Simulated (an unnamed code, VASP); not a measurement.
The cost of calculations on SrAu2Te2

The system is a crystal of composition SrAu2Te2. A relaxation of cell and atoms at the r²SCAN+rVV10 level (5 atoms, 6×6×6 k mesh) finished in 3.1 min in the unnamed code, on 2 threads of an AMD EPYC (Zen 3).

Starting cell: 5 atoms, space group R-3m, edges of 9.339 Å, angles of 28.7°, 33.11 Å³ per atom. Relaxation of cell and atoms, run with the unnamed code. Settings: plane waves to 500 eV with PAW; a 6×6×6 k mesh; no spin polarisation. r²SCAN+rVV10 took 3.1 min on 2 threads of an AMD EPYC (Zen 3). Result: relaxed volume 32.02 Å³/atom, no gap.

The cell is the same as at the start above. Single point with forces and stress, computed with VASP 6.6.1. Settings: plane waves to 500 eV with PAW (Au, Sr_sv, Te); a 6×6×6 k mesh; no spin polarisation; PBEsol with 1 MPI rank on an AMD EPYC (Zen 5). Result: gap 0.14 eV, pressure 0.0 GPa, largest force 0.013 eV/Å.

The r²SCAN+rVV10 run was launched with:
    dft run input.yaml --threads 2 --pin off --max-ram 2211MiB --backend cpu --events-out ev --progress --plain --runs-dir out

Each time is the wall time of a single run on a shared host, where other jobs can slow it. The times of the unnamed code are those of a development build of December 2026. Gaps are read on the k mesh, which can miss the band edges. The results hold for the settings shown, and need not be converged.
